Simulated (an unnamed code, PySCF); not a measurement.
# The cost of calculations on C4H4S2

C4H4S2 (SMILES Sc1cccs1) has 10 atoms, and is taken here as neutral and with spin multiplicity 1. A run at the MP2/def2-TZVPP level (264 basis functions) finished in 8.4 s in the unnamed code, on 2 threads of an Arm Neoverse V1.

Neighbour distances: C–S 1.70 to 1.75 Å, C–C 1.37 to 1.41 Å, S–H 1.35 Å, C–H 1.08 Å. NMR calculations, run with PySCF 2.14.0 (with in-house routines). Settings: pcSseg-2 (286 functions); density fitting. Each one ran with 1 thread of an Intel Xeon Platinum 8259CL (Cascade Lake).

| Method | Mean C shielding (ppm) | Mean H shielding (ppm) | HOMO–LUMO gap (eV) | Notes |
| --- | --- | --- | --- | --- |
| KT3 | 54.0 | 25.27 | 4.13 |  |
| B97-2 | 46.9 | 25.19 | 5.71 |  |
| PBE0 | 44.7 | 25.03 | 5.99 | also field gradients and fields on a grid |
| ωB97X-D | 42.7 | 25.16 | 9.48 |  |

Another geometry was used too. Neighbour distances: C–S 1.73 to 1.77 Å, C–C 1.37 to 1.43 Å, S–H 1.36 Å, C–H 1.09 Å. Single points, computed with the unnamed code. Each run used 2 threads of an Arm Neoverse V1.

| Method | Basis | Energy (hartree) | Correlation energy (hartree) | Wall time | Notes |
| --- | --- | --- | --- | --- | --- |
| MP2 | def2-TZVPP (264 functions) | −949.90333 | −0.98658 | 8.4 s | 14 frozen orbitals |
| CCSD(T) | def2-SVP (112 functions) | −949.33459 | −0.86822 | 12 s | 14 frozen orbitals |

No ratio is drawn from the two times, since the runs differ in settings.

Another geometry was used too. Neighbour distances: C–S 1.72 to 1.76 Å, C–C 1.35 to 1.41 Å, S–H 1.33 Å, C–H 1.07 to 1.08 Å. Single point, run with the unnamed code. Settings: def2-SVP (112 functions); no search from other starts. r²SCAN-D4 took 2.1 s on 2 threads of an Arm Neoverse V1. Result: energy −950.69211 hartree.

The MP2/def2-TZVPP run was launched with `dft run input.yaml --threads 2 --pin off --max-ram 4350MiB --events-out events.jsonl --progress --plain --runs-dir runs`.

Times are wall-clock times, each measured once on a host shared with other jobs, which makes it rough. The times of the unnamed code are those of a development build of December 2026. Unless noted, its times include a search for a lower state from other starts. Results belong to these settings; their convergence is not shown here.
